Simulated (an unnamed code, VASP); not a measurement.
# PtAu2O3: results and run times by method

The system is a crystal of composition PtAu2O3. A relaxation of cell and atoms at the r²SCAN+rVV10 level (6 atoms, 6×6×4 k mesh) took 2.3 h in VASP, with 1 MPI rank on an AMD EPYC (Zen 5).

Starting cell: 6 atoms, space group Cmmm, edges of 4.146, 4.146 and 6.049 Å, angles of 90°, 90° and 96.6°, 17.21 Å³ per atom. Relaxation of cell and atoms, run with VASP 6.6.1. Settings: plane waves to 660 eV with PAW (Au, O, Pt); a 6×6×4 k mesh; no spin polarisation. r²SCAN+rVV10 took 2.3 h with 1 MPI rank on an AMD EPYC (Zen 5). Result: relaxed volume 16.98 Å³/atom, no gap.

The time of r²SCAN+rVV10 includes a first relaxation with PBE, which took 62 min.

Starting cell: 6 atoms, space group Cmmm, edges of 6.038, 6.038 and 3.497 Å, angles of 90°, 90° and 142.1°, 13.05 Å³ per atom. Relaxation of cell and atoms, computed with the unnamed code. Settings: plane waves to 420 eV with PAW; a 6×6×6 k mesh; no spin polarisation; PBEsol. Result: relaxed volume 13.22 Å³/atom, no gap.

Each step of the r²SCAN+rVV10 run was launched with `mpirun -np 1 vasp_std > vasp.out`.

Each time is the wall time of a single run on a host shared with other jobs, which makes it rough. The unnamed code was a development build of December 2026. Results belong to these settings; their convergence is not shown here.
